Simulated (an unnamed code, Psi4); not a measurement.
# What CCSD(T) cost for BSiH2F

BSiH2F (SMILES B[Si]F) has 5 atoms, and is taken here as neutral and with spin multiplicity 3, which need not be its ground state.

Neighbour distances: Si–F 1.65 Å, B–Si 1.88 Å, B–H 1.17 Å. Single points, computed with the unnamed code. Settings: STO-3G (21 functions); unrestricted. Each one ran with 1 thread of an Arm Neoverse V1.

| Method | Energy (hartree) | Correlation energy (hartree) | Wall time | Notes |
| --- | --- | --- | --- | --- |
| BLYP | −410.08959 | – | 1.9 s |  |
| SVWN5 | −408.03010 | – | 1.1 s |  |
| r²SCAN | −410.10556 | – | 5.1 s |  |
| HF | −409.08185 | – | 0.16 s |  |
| B3LYP | −410.16484 | – | 2.2 s |  |
| PBE0 | −409.93080 | – | 2.1 s |  |
| ωB97X | −410.13324 | – | 9.9 s |  |
| B2PLYP | −409.86287 | – | 2.4 s | 7 frozen orbitals |
| MP2 | −409.15840 | −0.07655 | 0.18 s | 7 frozen orbitals |
| RPA@PBE | −409.26120 | −0.22138 | 2.3 s | 7 frozen orbitals |
| CCSD(T) | −409.19229 | −0.11044 | 0.34 s | 7 frozen orbitals |
| CCSDT | −409.19378 | −0.11193 | 1.4 s | 7 frozen orbitals |
| CCSDT(Q) | −409.19426 | −0.11241 | 1.8 s | 7 frozen orbitals |
| CCSDTQ | −409.19402 | −0.11217 | 84 s | 7 frozen orbitals |
| full CI | −409.19397 | – | 67 s | 7 frozen orbitals |

No ratio to BLYP is drawn for the higher levels, because of different settings or searches for a lower state. CCSDTQ lies 1.73 millihartree below CCSD(T).

The geometry is the same as above. Single points, run with Psi4 1.11.

| Method | Basis | Energy (hartree) | Correlation energy (hartree) | Dipole (D) | Notes |
| --- | --- | --- | --- | --- | --- |
| PBE | cc-pVDZ (56 functions) | −415.03890 | – | 1.02 | unrestricted; also forces |
| ωB97X | aug-cc-pVDZ (91 functions) | −415.30262 | – | 1.16 | unrestricted; also forces |
| B2PLYP | aug-cc-pVDZ (91 functions) | −415.11912 | – | – | 7 frozen orbitals; unrestricted; density fitting for correlation |
| MP2 | pcseg-1 (56 functions) | −414.44238 | −0.32731 | – | 7 frozen orbitals; unrestricted |
| MP3 | def2-TZVP (111 functions) | −415.75005 | −0.44661 | – | 7 frozen orbitals; unrestricted; ZORA; density fitting for correlation |
| CCSD(T) | 6-31G* (53 functions) | −414.50237 | −0.34329 | – | 7 frozen orbitals; restricted open-shell; density fitting; Cartesian functions |

No ratio to PBE/cc-pVDZ is drawn for the higher levels, since the runs differ in hardware or settings.

The CCSD(T)/6-31G* run was launched with `python bfh2si.py`.

Each time is the wall time of a single run on a host shared with other jobs, which makes it rough. The times of the unnamed code are those of a development build of December 2026. Unless noted, its times include a search for a lower state from other starts. Results belong to these settings; their convergence is not shown here.
